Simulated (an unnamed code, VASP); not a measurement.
# Pd3Tl2Se2 at 2 levels of theory: results, times and hardware

The system is a crystal of composition Pd3Tl2Se2. A run at the r²SCAN level (7 atoms, 6×6×6 k mesh) needed 13 min in VASP, with 1 MPI rank on an AMD EPYC (Zen 5).

Starting cell: 7 atoms, space group R-3m, edges of 6.059 Å, angles of 57.8°, 21.36 Å³ per atom. Relaxation of cell and atoms, run with the unnamed code. Settings: plane waves to 420 eV with PAW; a 12×12×12 k mesh; no spin polarisation; PBE. Result: relaxed volume 21.97 Å³/atom, no gap.

Another cell: 7 atoms, space group R-3m, edges of 5.860, 5.860 and 6.059 Å, angles of 61.1°, 61.1° and 60°, 21.36 Å³ per atom. Single point with forces and stress, run with VASP 6.6.1. Settings: plane waves to 550 eV with PAW (Pd, Se, Tl_d); a 6×6×6 k mesh; no spin polarisation. r²SCAN took 13 min with 1 MPI rank on an AMD EPYC (Zen 5). Result: no gap, pressure −0.1 GPa, largest force 0.025 eV/Å.

The time of r²SCAN includes a first step with PBE, which took 2.9 min.

Each step of the r²SCAN run was launched with `mpirun -np 1 vasp_std > vasp.out`.

Times are wall-clock times, each measured once on a shared host, where other jobs can slow it. The unnamed code was a development build of December 2026. The results hold for the settings shown, and need not be converged.
